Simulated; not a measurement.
The cost of calculations on CH6N2Na

CH6N2Na has 10 atoms, and is taken here with a charge of +1 and with spin multiplicity 1. A run at the r²SCAN-D4/def2-SVP level (87 basis functions) took 1.6 s, on 2 threads of an Intel Xeon Platinum 8488C (Sapphire Rapids).

Neighbour distances include: Na–N 2.21 Å, C–N 1.28 to 1.33 Å, Na–H 2.46 Å, N–H 1.01 to 1.02 Å. No bond of normal length joins CH5N2Na and H, which come within 0.82 Å. Single points, computed with an electronic-structure code. Hardware for each run: 2 threads of an Intel Xeon Platinum 8488C (Sapphire Rapids).

Method     Basis                    Energy (hartree)  Wall time  Notes
r²SCAN-D4  def2-SVP (87 functions)  −313.03468        1.6 s      no search from other starts
HF         STO-3G (30 functions)    −308.11822        0.25 s

No cost ratio is given, since the runs differ in settings.

The r²SCAN-D4/def2-SVP run was launched with:
    dft run input.yaml --threads 2 --pin off --max-ram 4350MiB --events-out events.jsonl --progress --plain --runs-dir runs

Times are wall-clock times, each measured once on a shared host, where other jobs can slow it. The times of the program are those of a development build of December 2026. Unless noted, its times include a search for a lower state from other starts. Results belong to these settings; their convergence is not shown here.
